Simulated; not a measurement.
# The cost of calculations on BeTi24O48

The system is a supercell of composition BeTi24O48 with a charge of +2 per cell. A run at the HSE06 level (73 atoms, 1×1×1 shifted k mesh) finished in 45 s, on one NVIDIA H100 GPU and 2 threads of an AMD EPYC 7R13 (Zen 3). Every run below took under a minute.

Cell: 73 atoms, edges of 9.183, 9.183 and 8.817 Å, angles of 90°, 10.18 Å³ per atom. Single points with forces, populations and analysis of states, computed with an electronic-structure code. Settings: a 1×1×1 shifted k mesh; no spin polarisation; symmetry off.

| Method | Basis | Gap (eV) | Largest force (eV/Å) | Wall time | Hardware |
| --- | --- | --- | --- | --- | --- |
| PBE | PAW, 420 eV | 2.32 | 0.102 | 5.6 s | 1 × NVIDIA H100 + 4 threads, AMD EPYC 7R13 (Zen 3) |
| r²SCAN | PAW, 500 eV | 2.67 | 0.122 | 8.6 s | 1 × NVIDIA H100 + 2 threads, AMD EPYC 7R13 (Zen 3) |
| HSE06 | PAW, 420 eV | 3.85 | 0.234 | 45 s | 1 × NVIDIA H100 + 2 threads, AMD EPYC 7R13 (Zen 3) |
| PBE0 | PAW, 420 eV | 4.62 | 0.238 | 36 s | 1 × NVIDIA H100 + 4 threads, AMD EPYC 7R13 (Zen 3) |

No ratio to PBE is drawn for r²SCAN, HSE06 or PBE0, because of different hardware or settings or a GPU on a shared host. From PBE to HSE06 the gap goes from 2.32 to 3.85 eV.

The HSE06 run was launched with `dft run in.yaml --threads 2 --pin off --max-ram 20900MiB --runs-dir r --events-out ev --progress --plain --backend cuda --devices 0, --max-vram 18GiB`.

Times are wall-clock times, each measured once on a shared host, where other jobs can slow it. Other jobs may have used the GPU too. The times of the program are those of a development build of December 2026. Gaps lie between the cell's highest filled and lowest empty level on the k mesh. The 1×1×1 mesh is coarse, and a denser one would cost more. Results belong to these settings; their convergence is not shown here.
